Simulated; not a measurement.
# How long does CCSD(T) take for CH2AuN?

CH2AuN (SMILES N=[CH][Au]) has 5 atoms, and is taken here as neutral and with spin multiplicity 1. A run at the CCSD(T)/def2-TZVPP level (146 basis functions) took 33 s, on 1 thread of an Arm Neoverse V2. Every run below took under a minute.

Neighbour distances: Au–C 2.00 Å, C–N 1.25 Å, N–H 1.03 Å, C–H 1.11 Å. Single point, run with an electronic-structure code. Settings: def2-TZVPP (146 functions); core potential. CCSD(T) (2 frozen orbitals) took 33 s on 1 thread of an Arm Neoverse V2. Result: energy −229.25922 hartree, correlation energy −1.00145 hartree.

Another geometry was used too. Neighbour distances: Au–C 2.01 Å, C–N 1.25 Å, N–H 1.02 Å, C–H 1.10 Å. Single point, run with an electronic-structure code. Settings: def2-SVP (70 functions); no search from other starts; core potential. r²SCAN-D4 took 2.1 s on 1 thread of an Arm Neoverse V2. Result: energy −229.68903 hartree.

The CCSD(T)/def2-TZVPP run was launched with `dft run input.yaml --threads 1 --pin off --max-ram 2610MiB --events-out events.jsonl --progress --plain --runs-dir runs`.

Each time is the wall time of a single run on a shared host, where other jobs can slow it. The program was a development build of December 2026, and later builds may differ in speed. Unless noted, its times include a search for a lower state from other starts. Results belong to these settings; their convergence is not shown here.
